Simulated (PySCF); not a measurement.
# What PBE0 and B3LYP cost for C6H12P2

C6H12P2 (SMILES C#CP(P)C(C)(C)C) has 20 atoms, and is taken here as neutral and with spin multiplicity 1. An NMR calculation at the B3LYP/pcSseg-1 level (210 basis functions) took 36 s in PySCF, on 1 thread of an Arm Neoverse V2. Every run below took under a minute.

Neighbour distances include: P–P 2.25 Å, C–P 1.77 to 1.90 Å, C–C 1.22 to 1.53 Å, P–H 1.43 Å. NMR calculations, computed with PySCF 2.14.0 (with in-house routines). Settings: pcSseg-1 (210 functions); density fitting. Each run used 1 thread of an Arm Neoverse V2.

| Method | Mean C shielding (ppm) | Mean H shielding (ppm) | HOMO–LUMO gap (eV) | Wall time | Notes |
| --- | --- | --- | --- | --- | --- |
| B3LYP | 127.4 | 29.81 | 5.54 | 36 s |  |
| PBE0 | 132.6 | 29.55 | 5.97 | 38 s | continuum solvent, methanol |

No ratio is drawn from the two times, since the runs differ in settings.

Times are wall-clock times, each measured once on a host shared with other jobs, which makes it rough. The results hold for the settings shown, and need not be converged.
